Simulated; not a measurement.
# What HF and r²SCAN cost for AlSiHO3

AlSiHO3 has 6 atoms, and is taken here as neutral and with spin multiplicity 3, which need not be its ground state. A run at the r²SCAN-D4/def2-SVP level (83 basis functions) took 8.7 s, on 1 thread of an AMD EPYC (Zen 3). Every run below took under ten seconds.

Neighbour distances: Si–O 1.51 to 1.61 Å, Al–O 1.65 to 1.71 Å, O–H 0.95 Å. Single points, run with an electronic-structure code. Settings: unrestricted. Hardware for each run: 1 thread of an AMD EPYC (Zen 3).
- r²SCAN-D4 (def2-SVP, 83 functions; no search from other starts): 8.7 s; energy −757.75620 hartree
- HF (STO-3G, 34 functions): 2.5 s; energy −746.62294 hartree

No ratio is drawn from the two times, since the runs differ in settings.

The r²SCAN-D4/def2-SVP run was launched with `dft run input.yaml --threads 1 --pin off --max-ram 2610MiB --events-out events.jsonl --progress --plain --runs-dir runs`.

Each time is the wall time of a single run on a shared host, where other jobs can slow it. The times of the program are those of a development build of December 2026. Unless noted, its times include a search for a lower state from other starts. Results belong to these settings; their convergence is not shown here.
